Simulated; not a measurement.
# C5H3FN2: results and run times by method

C5H3FN2 (SMILES C#Cc1ncc(F)[nH]1) has 11 atoms, and is taken here as neutral and with spin multiplicity 1. A run at the CCSD(T)/def2-SVP level (127 basis functions) finished in 55 s, on 2 threads of an Intel Xeon at 2.5 GHz (Skylake/Cascade Lake). Every run below took under a minute.

Neighbour distances include: C–F 1.31 Å, C–N 1.32 to 1.38 Å, C–C 1.21 to 1.42 Å, N–H 1.01 Å. Single points, computed with an electronic-structure code. Each one ran with 2 threads of an Intel Xeon at 2.5 GHz (Skylake/Cascade Lake).

| Method | Basis | Energy (hartree) | Correlation energy (hartree) | Wall time | Notes |
| --- | --- | --- | --- | --- | --- |
| MP2 | def2-TZVPP (290 functions) | −400.89385 | −1.40698 | 29 s | 8 frozen orbitals |
| CCSD(T) | def2-SVP (127 functions) | −400.23190 | −1.20755 | 55 s | 8 frozen orbitals |

No ratio is drawn from the two times, since the runs differ in settings.

Another geometry was used too. Neighbour distances include: C–F 1.33 Å, C–N 1.31 to 1.37 Å, C–C 1.20 to 1.40 Å, N–H 1.01 Å. Single point, run with an electronic-structure code. Settings: def2-SVP (127 functions); no search from other starts. r²SCAN-D4 took 4.8 s on 2 threads of an Intel Xeon at 2.5 GHz (Skylake/Cascade Lake). Result: energy −401.08418 hartree, HOMO–LUMO gap 4.33 eV.

The CCSD(T)/def2-SVP run was launched with `dft run input.yaml --threads 2 --pin off --max-ram 5220MiB --events-out events.jsonl --progress --plain --runs-dir runs`.

Times are wall-clock times, each measured once on a host shared with other jobs, which makes it rough. The times of the program are those of a development build of December 2026. Unless noted, its times include a search for a lower state from other starts. The results hold for the settings shown, and need not be converged.
